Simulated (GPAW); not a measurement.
# What PBE and r²SCAN cost for In4Te3

The system is a slab of composition In4Te3. A run at the r²SCAN level (7 atoms, 7×7×1 k mesh) took 3.9 min in GPAW, on 1 thread of an Arm Neoverse V2. Every run below took under five minutes.

Cell: 7 atoms, edges of 3.610, 3.610 and 25.830 Å, angles of 90°. Single points with forces, computed with GPAW 26.7.0. Settings: plane waves to 450 eV with PAW; a 7×7×1 k mesh; no spin polarisation. Each run used 1 thread of an Arm Neoverse V2.

| Method | Gap (eV) | Largest force (eV/Å) | Wall time |
| --- | --- | --- | --- |
| PBE | none | 0.752 | 73 s |
| r²SCAN | none | 0.620 | 3.9 min |

With matching settings and hardware, r²SCAN took about 3.2 times as long as PBE. The forces show that the atoms are well away from equilibrium.

The r²SCAN run was launched with `OMP_NUM_THREADS=1 python run.py`.

Times are wall-clock times, each measured once on a shared host, where other jobs can slow it. Results belong to these settings; their convergence is not shown here.
